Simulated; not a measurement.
# BSiNH3F at 2 levels of theory: results, times and hardware

BSiNH3F (SMILES [BH+][N][SiH2]F) has 7 atoms, and is taken here with a charge of +1 and with spin multiplicity 2. A run at the r²SCAN-D4/def2-SVP level (75 basis functions) took 1.7 s, on 1 thread of an Intel Xeon 6975P-C (Granite Rapids).

Neighbour distances include: Si–F 1.58 Å, Si–N 1.68 Å, B–N 1.27 Å, Si–H 1.49 Å. Single points, run with an electronic-structure code. Settings: unrestricted. Each one ran with 1 thread of an Intel Xeon 6975P-C (Granite Rapids).
- r²SCAN-D4 (def2-SVP, 75 functions; no search from other starts): 1.7 s; energy −470.09620 hartree
- HF (STO-3G, 27 functions): 0.52 s; energy −463.27603 hartree

No ratio is drawn from the two times, since the runs differ in settings.

The r²SCAN-D4/def2-SVP run was launched with `dft run input.yaml --threads 1 --pin off --max-ram 2610MiB --events-out events.jsonl --progress --plain --runs-dir runs`.

Times are wall-clock times, each measured once on a shared host, where other jobs can slow it. The program was a development build of December 2026, and later builds may differ in speed. Unless noted, its times include a search for a lower state from other starts. Results belong to these settings; their convergence is not shown here.
